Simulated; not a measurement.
# The cost of calculations on OsGa3

The system is a crystal of composition OsGa3. A relaxation of cell and atoms at the r²SCAN level (16 atoms, 4×4×4 k mesh) took 7.8 min, on 1 thread of an Arm Neoverse V1.

Starting cell: 16 atoms, space group P4_2/mnm, edges of 6.486, 6.486 and 6.795 Å, angles of 90°, 17.87 Å³ per atom. Relaxations of cell and atoms, computed with an electronic-structure code. Settings: a 4×4×4 k mesh; no spin polarisation.
- PBE (plane waves to 420 eV with PAW): 84 s on 4 threads of an Arm Neoverse V1; relaxed volume 18.34 Å³/atom, gap 0.82 eV
- r²SCAN (plane waves to 500 eV with PAW): 7.8 min on 1 thread of an Arm Neoverse V1; relaxed volume 17.83 Å³/atom, gap 1.02 eV

No ratio is drawn from the two times, since the runs differ in hardware and settings.

The r²SCAN run was launched with `dft run input.yaml --threads 1 --pin off --max-ram 3072MiB --backend cpu --events-out ev --progress --plain --runs-dir out`.

Times are wall-clock times, each measured once on a shared host, where other jobs can slow it. The program was a development build of December 2026, and later builds may differ in speed. Gaps are read on the k mesh, which can miss the band edges. The results hold for the settings shown, and need not be converged.
